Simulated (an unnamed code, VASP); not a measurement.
How long does HSE06 take for TaNbCN?

The system is a crystal of composition TaNbCN. A run at the HSE06 level (4 atoms, 6×6×6 k mesh) took 1.8 min in the unnamed code, on one NVIDIA H100 GPU and 2 threads of an AMD EPYC 7R13 (Zen 3).

Cell: 4 atoms, space group R3m, edges of 5.504 Å, angles of 33.4°, 11.26 Å³ per atom. Single points with forces and stress, run with the unnamed code. Settings: no spin polarisation.

Method  Basis        k mesh    Gap (eV)  Pressure (GPa)  Largest force (eV/Å)  Wall time  Hardware                                                Notes
PBE     PAW, 420 eV  10×10×10  none      −3.1            0.199                 6.5 s      2 threads, Intel Xeon Platinum 8259CL (Cascade Lake)
r²SCAN  PAW, 500 eV  10×10×10  none      −6.1            0.153                 15 s       2 threads, Intel Xeon Platinum 8488C (Sapphire Rapids)  also bands on a path and fields on a grid
HSE06   PAW, 420 eV  6×6×6     none      −10.5           0.209                 1.8 min    1 × NVIDIA H100 + 2 threads, AMD EPYC 7R13 (Zen 3)      also bands on a path
PBE0    PAW, 420 eV  6×6×6     none      −10.5           0.334                 53 s       1 × NVIDIA H100 + 2 threads, AMD EPYC 7R13 (Zen 3)

No ratio to PBE is drawn for r²SCAN, HSE06 or PBE0, since the runs differ in hardware and settings.

The cell is the same as above. Single points with forces and stress, run with VASP 6.6.1. Settings: no spin polarisation.

Method  Basis                             k mesh    Gap (eV)  Pressure (GPa)  Largest force (eV/Å)  Hardware
LDA     PAW (C, N, Nb_sv, Ta_pv), 600 eV  7×7×7     none      −15.9           0.262                 1 MPI rank, Intel Xeon Platinum 8481C (Sapphire Rapids)
r²SCAN  PAW (C, N, Nb_sv, Ta_pv), 660 eV  10×10×10  none      −5.5            0.197                 1 MPI rank, Intel Xeon
PBE0    PAW (C, N, Nb_sv, Ta_pv), 520 eV  6×6×6     none      −11.2           0.368                 4 MPI ranks, Intel Xeon Platinum 8559C (Emerald Rapids)

Each step of the PBE0 (VASP) run was launched with:
    mpirun -np 4 vasp_std > vasp.out

Each time is the wall time of a single run on a host shared with other jobs, which makes it rough. Other jobs may have used the GPU too. The times of the unnamed code are those of a development build of December 2026. Results belong to these settings; their convergence is not shown here.
